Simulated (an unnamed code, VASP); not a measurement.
Cs2TlO2 at 2 levels of theory: results, times and hardware

The system is a crystal of composition Cs2TlO2. A run at the r²SCAN level (5 atoms, 8×8×8 k mesh) took 18 min in VASP, with 1 MPI rank on an Intel Xeon.

Cell: 5 atoms, space group I4/mmm, edges of 4.374, 4.374 and 7.924 Å, angles of 74°, 74° and 90°, 27.91 Å³ per atom. Single point with forces and stress, computed with VASP 6.6.1. Settings: plane waves to 660 eV with PAW (Cs_sv, O, Tl_d); an 8×8×8 k mesh; no spin polarisation. r²SCAN took 18 min with 1 MPI rank on an Intel Xeon. Result: no gap, pressure 2.9 GPa, largest force 1.080 eV/Å.

The forces show that the atoms are well away from equilibrium. The time of r²SCAN includes a first step with PBE, which took 5.7 min.

Another cell: 5 atoms, space group I4/mmm, edges of 4.170, 4.170 and 7.755 Å, angles of 74.4°, 74.4° and 90°, 24.94 Å³ per atom. Single point with forces and stress, run with the unnamed code. Settings: plane waves to 420 eV with PAW; a 5×5×5 k mesh; no spin polarisation; PBE. Result: no gap, pressure 8.0 GPa, largest force 0.933 eV/Å.

The forces show that the atoms are well away from equilibrium.

Each step of the r²SCAN run was launched with:
    mpirun -np 1 vasp_std > vasp.out

Times are wall-clock times, each measured once on a host shared with other jobs, which makes it rough. The unnamed code was a development build of December 2026. Results belong to these settings; their convergence is not shown here.
